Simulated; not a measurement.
# How long does CCSD(T) take for Ge2H3?

Ge2H3 has 5 atoms, and is taken here with a charge of −1 and with spin multiplicity 1. A run at the CCSD(T)/def2-TZVPD level (135 basis functions) finished in 20 s, on 2 threads of an Arm Neoverse V2, building on an earlier run. Every run below took under a minute.

Neighbour distances: Ge–Ge 2.40 Å, Ge–H 1.55 to 1.59 Å. Single points, computed with an electronic-structure code. Hardware for each run: 2 threads of an Arm Neoverse V2.
- PBE-D4 (def2-TZVPD, 135 functions; no search from other starts; started from an earlier run): 1.5 s; energy −4155.19233 hartree, HOMO–LUMO gap 2.00 eV
- r²SCAN-D4 (def2-TZVPD, 135 functions; no search from other starts; started from an earlier run): 2.9 s; energy −4155.80066 hartree, HOMO–LUMO gap 2.25 eV
- PBE0-D4 (def2-TZVPD, 135 functions): 2.2 s; energy −4155.29474 hartree, HOMO–LUMO gap 3.32 eV
- MP2 (def2-TZVP, 114 functions; 18 frozen orbitals; unrestricted; no search from other starts): 3.1 s; energy −4152.93131 hartree, correlation energy −0.48766 hartree
- CCSD(T) (def2-TZVPD, 135 functions; 18 frozen orbitals; no search from other starts; started from an earlier run): 20 s; energy −4153.01086 hartree, correlation energy −0.55669 hartree

No ratio to PBE-D4/def2-TZVPD is drawn for the higher levels, because of different settings or a start from an earlier run. The highest filled level lies above zero in at least one run, where the extra charge is then held only by the finite basis. ⟨S²⟩ of the unrestricted determinant reaches 0.62, against 0.00 for a pure spin state.

The CCSD(T)/def2-TZVPD run was launched with `dft run in.yaml --threads 2 --pin off --events-out ev --progress --plain --max-ram 4352MiB`.

Times are wall-clock times, each measured once on a host shared with other jobs, which makes it rough. The times of the program are those of a development build of December 2026. Unless noted, its times include a search for a lower state from other starts. The results hold for the settings shown, and need not be converged.
